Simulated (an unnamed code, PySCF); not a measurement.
How long does CCSD(T) take for HfI4?

HfI4 (SMILES [I][Hf]([I])([I])[I]) has 5 atoms, and is taken here as neutral and with spin multiplicity 1. A run at the CCSD(T)/def2-TZVPP level (256 basis functions) took 12 s in the unnamed code, on one NVIDIA H100 GPU and 2 threads of an AMD EPYC 7R13 (Zen 3).

Neighbour distances: Hf–I 2.68 Å. Single points, run with the unnamed code. Settings: core potential.

Method        Basis                       Energy (hartree)  Correlation energy (hartree)  HOMO–LUMO gap (eV)  Wall time  Hardware                                            Notes
LDA           def2-TZVPP (256 functions)  −1237.38376       –                             3.51                4.0 s      2 threads, AMD EPYC 7R13 (Zen 3)
BLYP-D4       def2-TZVPP (256 functions)  −1238.91702       –                             3.52                6.0 s      2 threads, AMD EPYC 7R13 (Zen 3)
B97M-V        def2-TZVPP (256 functions)  −1239.08999       –                             4.04                23 s       2 threads, AMD EPYC 7R13 (Zen 3)
r²SCAN-D4     def2-TZVPP (256 functions)  −1239.64132       –                             3.98                16 s       2 threads, AMD EPYC 7R13 (Zen 3)                    also forces
CAM-B3LYP-D4  def2-TZVPP (256 functions)  −1239.11532       –                             7.48                16 s       2 threads, AMD EPYC 7R13 (Zen 3)
HSE06-D4      def2-TZVPP (256 functions)  −1239.19042       –                             4.57                13 s       2 threads, AMD EPYC 7R13 (Zen 3)
PBE0-D4       def2-TZVPP (256 functions)  −1239.19732       –                             5.31                12 s       2 threads, AMD EPYC 7R13 (Zen 3)
PBE-QIDH      def2-TZVPP (256 functions)  −1238.50811       –                             –                   21 s       2 threads, AMD EPYC 7R13 (Zen 3)                    16 frozen orbitals
MP2           def2-QZVPP (409 functions)  −1237.47441       −3.04241                      –                   4.2 s      1 × NVIDIA H100 + 2 threads, AMD EPYC 7R13 (Zen 3)  16 frozen orbitals
RPA@PBE       def2-TZVPP (256 functions)  −1237.25531       −2.89949                      –                   22 s       2 threads, AMD EPYC 7R13 (Zen 3)                    16 frozen orbitals
CCSD(T)       def2-TZVPP (256 functions)  −1236.65998       −2.23317                      –                   12 s       1 × NVIDIA H100 + 2 threads, AMD EPYC 7R13 (Zen 3)  16 frozen orbitals

At the same numerical settings on the same kind of machine, PBE0-D4/def2-TZVPP took about 0.50 times as long as B97M-V/def2-TZVPP, PBE-QIDH/def2-TZVPP about 0.89 times and RPA@PBE/def2-TZVPP about as long. A ratio under one can come from fewer iterations or a quieter host. No ratio to B97M-V/def2-TZVPP is drawn for the other higher levels, because of different hardware or settings or possibly different loads on the hosts.

Neighbour distances: Hf–I 2.68 Å. Single points, run with PySCF 2.14.0. Settings: density fitting; core potential. Hardware for each run: 2 threads of an Intel Xeon 6975P-C (Granite Rapids).

Method     Basis                       Energy (hartree)  Correlation energy (hartree)  HOMO–LUMO gap (eV)  Notes
PBE-D4     def2-TZVPP (256 functions)  −1239.12703       –                             3.55
r²SCAN-D4  def2-TZVPP (256 functions)  −1239.64131       –                             3.97
ωB97M-V    def2-TZVPP (256 functions)  −1238.99665       –                             9.19
B2PLYP     def2-TZVPP (256 functions)  −1238.38099       –                             –                   16 frozen orbitals
MP2        def2-TZVPP (256 functions)  −1236.73956       −2.31274                      –                   16 frozen orbitals
CCSD(T)    def2-SVP (136 functions)    −1235.10195       −0.73747                      –                   16 frozen orbitals

The CCSD(T)/def2-TZVPP run was launched with:
    dft run in.yaml --threads 2 --pin off --events-out ev --progress --plain --max-ram 22528MiB --backend cuda --devices 0, --max-vram 18GiB

Times are wall-clock times, each measured once on a host shared with other jobs, which makes it rough. Other jobs may have used the GPU too. The unnamed code was a development build of December 2026, and later builds may differ in speed. Unless noted, its times include a search for a lower state from other starts. The results hold for the settings shown, and need not be converged.
